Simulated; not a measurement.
Timings for Si2HOClF: HF and r²SCAN

Si2HOClF (SMILES F[SiH+]O[Si]Cl) has 6 atoms, and is taken here with a charge of +1 and with spin multiplicity 1. A run at the r²SCAN-D4/def2-SVP level (87 basis functions) finished in 5.7 s, on 1 thread of an AMD EPYC (Zen 3). Every run below took under ten seconds.

Neighbour distances: Si–Cl 1.97 Å, Si–F 1.57 Å, Si–O 1.53 to 1.88 Å, Si–H 1.43 Å. Single points, run with an electronic-structure code. Hardware for each run: 1 thread of an AMD EPYC (Zen 3).

Method     Basis                    Energy (hartree)  HOMO–LUMO gap (eV)  Wall time  Notes
r²SCAN-D4  def2-SVP (87 functions)  −1214.05941       3.82                5.7 s      no search from other starts
HF         STO-3G (38 functions)    −1198.13628       –                   0.82 s

No cost ratio is given, since the runs differ in settings.

The r²SCAN-D4/def2-SVP run was launched with:
    dft run input.yaml --threads 1 --pin off --max-ram 2610MiB --events-out events.jsonl --progress --plain --runs-dir runs

Times are wall-clock times, each measured once on a shared host, where other jobs can slow it. The times of the program are those of a development build of December 2026. Unless noted, its times include a search for a lower state from other starts. The results hold for the settings shown, and need not be converged.
